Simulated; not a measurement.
# Timings for BGeNH2: r²SCAN, CCSD(T) and more

BGeNH2 (SMILES B=[N+]=[GeH-]) has 5 atoms, and is taken here as neutral and with spin multiplicity 1. A run at the CCSD(T)/def2-TZVPP level (138 basis functions) needed 16 s, on 2 threads of an Arm Neoverse V1. Every run below took under a minute.

Neighbour distances: Ge–N 1.82 Å, B–N 1.26 Å, Ge–H 1.60 Å, B–H 1.17 Å. Single points, run with an electronic-structure code. Each run used 2 threads of an Arm Neoverse V1.
- PBE0 (def2-TZVPD, 146 functions; also forces): 2.4 s; energy −2157.45615 hartree, HOMO–LUMO gap 3.95 eV, dipole 1.05 D
- CCSD(T) (def2-TZVPP, 138 functions; 11 frozen orbitals): 16 s; energy −2156.24719 hartree, correlation energy −0.55815 hartree

No ratio is drawn from the two times, since the runs differ in settings.

Another geometry was used too. Neighbour distances: Ge–N 1.81 Å, B–N 1.26 Å, Ge–H 1.66 Å, B–H 1.14 Å. Single point, run with an electronic-structure code. Settings: def2-SVP (70 functions); no search from other starts. r²SCAN-D4 took 1.0 s on 2 threads of an Arm Neoverse V1. Result: energy −2157.41112 hartree.

The CCSD(T)/def2-TZVPP run was launched with `dft run input.yaml --threads 2 --pin off --max-ram 4350MiB --events-out events.jsonl --progress --plain --runs-dir runs`.

Times are wall-clock times, each measured once on a host shared with other jobs, which makes it rough. The times of the program are those of a development build of December 2026. Unless noted, its times include a search for a lower state from other starts. Results belong to these settings; their convergence is not shown here.
